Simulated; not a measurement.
# C7H20N2Si2 at 2 levels of theory: results, times and hardware

C7H20N2Si2 has 31 atoms, and is taken here with a charge of +1 and with spin multiplicity 2. A run at the ωB97M-V/def2-TZVP level (473 basis functions) finished in 29 s, on one NVIDIA H100 GPU and 11 threads of an AMD EPYC 7R13 (Zen 3). Every run below took under a minute.

Neighbour distances include: Si–N 1.73 to 1.77 Å, Si–C 1.86 to 1.88 Å, C–N 1.27 to 1.36 Å, N–H 1.01 Å. Single point with forces, computed with an electronic-structure code. Settings: aug-cc-pVDZ (441 functions); unrestricted. CAM-B3LYP took 8.5 s on one NVIDIA H100 GPU and 11 threads of an AMD EPYC 7R13 (Zen 3). Result: energy −966.90122 hartree.

Another geometry was used too. Neighbour distances include: Si–N 1.81 to 1.86 Å, Si–C 1.96 to 1.97 Å, C–N 1.33 to 1.43 Å, N–H 1.06 Å. The geometry need not be a minimum. Single point with forces, run with an electronic-structure code. Settings: def2-TZVP (473 functions); unrestricted. ωB97M-V took 29 s on one NVIDIA H100 GPU and 11 threads of an AMD EPYC 7R13 (Zen 3). Result: energy −966.95650 hartree.

The ωB97M-V/def2-TZVP run was launched with `dft run in.yaml --threads 11 --pin off --events-out ev --progress --plain --max-ram 120832MiB --backend cuda --devices 0, --max-vram 75GiB`.

Times are wall-clock times, each measured once on a shared host, where other jobs can slow it. The program was a development build of December 2026, and later builds may differ in speed. Unless noted, its times include a search for a lower state from other starts. The results hold for the settings shown, and need not be converged.
